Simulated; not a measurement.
# What PBE and CCSD(T) cost for Mg3H3

Mg3H3 has 6 atoms, and is taken here as neutral and with spin multiplicity 2. A run at the CCSD(T)/def2-TZVPP level (138 basis functions) needed 72 s, on 4 threads of an Arm Neoverse V2, building on an earlier run. Every run below took under five minutes.

Neighbour distances: Mg–Mg 2.99 to 3.52 Å, Mg–H 1.72 to 1.73 Å. Single points, computed with an electronic-structure code. Settings: unrestricted; no search from other starts; started from an earlier run. Hardware for each run: 4 threads of an Arm Neoverse V2.

| Method | Basis | Energy (hartree) | Correlation energy (hartree) | Dipole (D) | Wall time | Notes |
| --- | --- | --- | --- | --- | --- | --- |
| BLYP-D4 | def2-TZVP (114 functions) | −601.96773 | – | – | 1.2 s |  |
| PBE-D4 | def2-TZVP (114 functions) | −601.57530 | – | 0.53 | 1.1 s | also forces |
| r²SCAN-D4 | def2-TZVP (114 functions) | −601.86721 | – | – | 2.7 s |  |
| PBE0-D4 | def2-TZVP (114 functions) | −601.63356 | – | – | 1.2 s |  |
| r²SCAN0-D4 | def2-TZVP (114 functions) | −601.85098 | – | – | 2.9 s |  |
| CCSD(T) | def2-TZVPP (138 functions) | −601.15954 | −0.66051 | – | 72 s | 3 frozen orbitals |

No ratio to PBE-D4/def2-TZVP is drawn for the higher levels, since the runs differ in settings.

The CCSD(T)/def2-TZVPP run was launched with `dft run in.yaml --threads 4 --pin off --events-out ev --progress --plain --max-ram 3916MiB`.

Times are wall-clock times, each measured once on a host shared with other jobs, which makes it rough. The program was a development build of December 2026, and later builds may differ in speed. Results belong to these settings; their convergence is not shown here.
